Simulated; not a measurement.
# The cost of calculations on C3H6Be

C3H6Be has 10 atoms, and is taken here as neutral and with spin multiplicity 1. A run at the r²SCAN-D4/def2-SVP level (81 basis functions) finished in 4.5 s, on 1 thread of an Intel Xeon at 2.5 GHz (Skylake/Cascade Lake).

Neighbour distances: C–C 1.32 to 1.51 Å, Be–C 1.54 Å, C–H 1.09 to 1.10 Å. No bond of normal length joins C3H4Be, H and H, which come within 0.78 Å. Single points, run with an electronic-structure code. Each run used 1 thread of an Intel Xeon at 2.5 GHz (Skylake/Cascade Lake).

| Method | Basis | Energy (hartree) | Wall time | Notes |
| --- | --- | --- | --- | --- |
| r²SCAN-D4 | def2-SVP (81 functions) | −132.27438 | 4.5 s | no search from other starts |
| HF | STO-3G (26 functions) | −129.85577 | 0.51 s |  |

No ratio is drawn from the two times, since the runs differ in settings.

The r²SCAN-D4/def2-SVP run was launched with `dft run input.yaml --threads 1 --pin off --max-ram 2610MiB --events-out events.jsonl --progress --plain --runs-dir runs`.

Each time is the wall time of a single run on a shared host, where other jobs can slow it. The times of the program are those of a development build of December 2026. Unless noted, its times include a search for a lower state from other starts. Results belong to these settings; their convergence is not shown here.
